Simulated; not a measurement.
# What PBE and r²SCAN0 cost for YbNi2

The system is a crystal of composition YbNi2. A run at the r²SCAN0 level (6 atoms, 4×4×4 k mesh) finished in 4.7 min, on 2 threads of an Intel Xeon 6975P-C (Granite Rapids).

Cell: 6 atoms, space group Fd-3m, edges of 5.020 Å, angles of 60°, 14.91 Å³ per atom. Single points with forces and stress, computed with an electronic-structure code. Settings: spin-polarised.
- PBE (plane waves to 420 eV with PAW; 7×7×7 mesh): 60 s on 2 threads of an Intel Xeon at 2.5 GHz (Skylake/Cascade Lake); no gap, pressure 1.9 GPa, net moment 0.97 μB
- r²SCAN (plane waves to 500 eV with PAW; 8×8×8 mesh; also populations): 50 s on 4 threads of an Arm Neoverse V2; no gap, pressure −2.3 GPa, net moment 1.31 μB
- r²SCAN0 (plane waves to 500 eV with PAW; 4×4×4 mesh; also fields on a grid): 4.7 min on 2 threads of an Intel Xeon 6975P-C (Granite Rapids); no gap, pressure 1.9 GPa, net moment 1.47 μB

No ratio to PBE is drawn for r²SCAN or r²SCAN0, since the runs differ in hardware and settings.

The starting cell is the same as above. Relaxations of cell and atoms, computed with an electronic-structure code. Settings: spin-polarised.
- PBE (plane waves to 420 eV with PAW; 10×10×10 mesh; also populations): 16 min on 1 thread of an Intel Xeon at 2.5 GHz (Skylake/Cascade Lake); relaxed volume 15.17 Å³/atom, no gap, net moment 0.34 μB
- r²SCAN (plane waves to 500 eV with PAW; 7×7×7 mesh): 2.6 min on 2 threads of an Intel Xeon Platinum 8259CL (Cascade Lake); relaxed volume 14.61 Å³/atom, no gap, net moment 1.22 μB

No ratio is drawn from the two times, since the runs differ in hardware and settings.

The r²SCAN0 run was launched with `dft run input.yaml --threads 2 --pin off --max-ram 5632MiB --backend cpu --events-out ev --progress --plain --runs-dir out`.

Each time is the wall time of a single run on a host shared with other jobs, which makes it rough. The program was a development build of December 2026, and later builds may differ in speed. With spin, its times can include a search for a lower state. Some runs may not have reached the lowest state. The results hold for the settings shown, and need not be converged.
